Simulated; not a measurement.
How long does HSE06 take for HfB17O27?

The system is a supercell of composition HfB17O27 with a charge of +1 per cell. A run at the HSE06 level (45 atoms, 1×1×1 shifted k mesh) needed 13 s, on 8 threads of an AMD EPYC 9R45 (Zen 5), building on an earlier run. Every run below took under a minute.

Cell: 45 atoms, edges of 7.531, 7.531 and 8.366 Å, angles of 90°, 90° and 120°, 9.13 Å³ per atom. Single points with forces, computed with an electronic-structure code. Settings: a 1×1×1 shifted k mesh; no spin polarisation. Hardware for each run: 8 threads of an AMD EPYC 9R45 (Zen 5).

Method  Basis                         Gap (eV)  Largest force (eV/Å)  Wall time  Notes
PBEsol  PAW (an earlier set), 550 eV  5.63      0.032                 2.3 s
r²SCAN  PAW (an earlier set), 500 eV  6.25      0.298                 3.0 s
HSE06   PAW (an earlier set), 420 eV  7.54      0.497                 13 s       started from an earlier run; also populations and analysis of states

No ratio to PBEsol is drawn for r²SCAN or HSE06, since the runs differ in settings.

The HSE06 run was launched with:
    dft run input.yaml --threads 8 --pin off --max-ram 19783MiB --backend cpu --events-out ev --progress --plain --runs-dir out

Times are wall-clock times, each measured once on a host shared with other jobs, which makes it rough. The times of the program are those of a development build of December 2026. Gaps lie between the cell's highest filled and lowest empty level on the k mesh. The 1×1×1 mesh is coarse, and a denser one would cost more. The results hold for the settings shown, and need not be converged.
